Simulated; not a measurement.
# How long does HSE06 take for CaSn23O48?

The system is a supercell of composition CaSn23O48 with a charge of +1 per cell. A run at the HSE06 level (72 atoms, 1×1×1 shifted k mesh) needed 1.7 min, on one NVIDIA GB200 GPU and 8 threads of an Arm Neoverse V2.

Cell: 72 atoms, edges of 9.538, 9.538 and 9.636 Å, angles of 90°, 12.18 Å³ per atom. Single point with forces, populations and analysis of states, run with an electronic-structure code. Settings: plane waves to 420 eV with PAW; a 1×1×1 shifted k mesh; spin-polarised; symmetry off. HSE06 took 1.7 min on one NVIDIA GB200 GPU and 8 threads of an Arm Neoverse V2. Result: gap 0.14 eV, largest force 1.154 eV/Å, net moment 1.00 μB.

At one k point in this cell, the results of HSE06 may be off. The forces show that the atoms are well away from equilibrium.

Starting cell: 72 atoms, edges of 9.538, 9.538 and 9.636 Å, angles of 90°, 12.18 Å³ per atom. Its atoms' positions may differ from those above. Relaxation of the atoms, computed with an electronic-structure code. Further output: populations. Settings: plane waves to 420 eV with PAW; a 1×1×1 shifted k mesh; spin-polarised; symmetry off. PBEsol took 8.5 s on one NVIDIA GB200 GPU and 8 threads of an Arm Neoverse V2. Result: gap 0.07 eV, net moment 1.00 μB.

The HSE06 run was launched with `dft run in.yaml --threads 8 --pin off --max-ram 118750MiB --runs-dir r --events-out ev --progress --plain --backend cuda --devices 0, --max-vram 170GiB`.

Times are wall-clock times, each measured once on a shared host, where other jobs can slow it. Other jobs may have used the GPU too. The times of the program are those of a development build of December 2026. With spin, its times can include a search for a lower state. Gaps lie between the cell's highest filled and lowest empty level on the k mesh. Some runs may not have reached the lowest state. Results belong to these settings; their convergence is not shown here.
